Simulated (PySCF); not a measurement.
# How long does PBE0 take for C6H5FO2?

C6H5FO2 (SMILES Oc1ccc(F)cc1O) has 14 atoms, and is taken here as neutral and with spin multiplicity 1. An NMR calculation at the PBE0/pcSseg-1 level (178 basis functions) finished in 44 s in PySCF, on 1 thread of an Arm Neoverse N1.

Neighbour distances include: C–F 1.35 Å, C–O 1.35 to 1.37 Å, C–C 1.38 to 1.40 Å, O–H 0.96 to 0.97 Å. NMR calculations with field gradients, run with PySCF 2.14.0 (with in-house routines). Settings: density fitting. Hardware for each run: 1 thread of an Arm Neoverse N1.

| Method | Basis | Mean C shielding (ppm) | Mean H shielding (ppm) | HOMO–LUMO gap (eV) | Wall time | Notes |
| --- | --- | --- | --- | --- | --- | --- |
| B97-D | cc-pVDZ (151 functions) | 73.0 | 26.61 | 4.11 | 46 s |  |
| PBE0 | pcSseg-1 (178 functions) | 53.4 | 25.78 | 6.03 | 44 s | also fields on a grid |

No ratio is drawn from the two times, since the runs differ in settings.

Times are wall-clock times, each measured once on a shared host, where other jobs can slow it. Results belong to these settings; their convergence is not shown here.
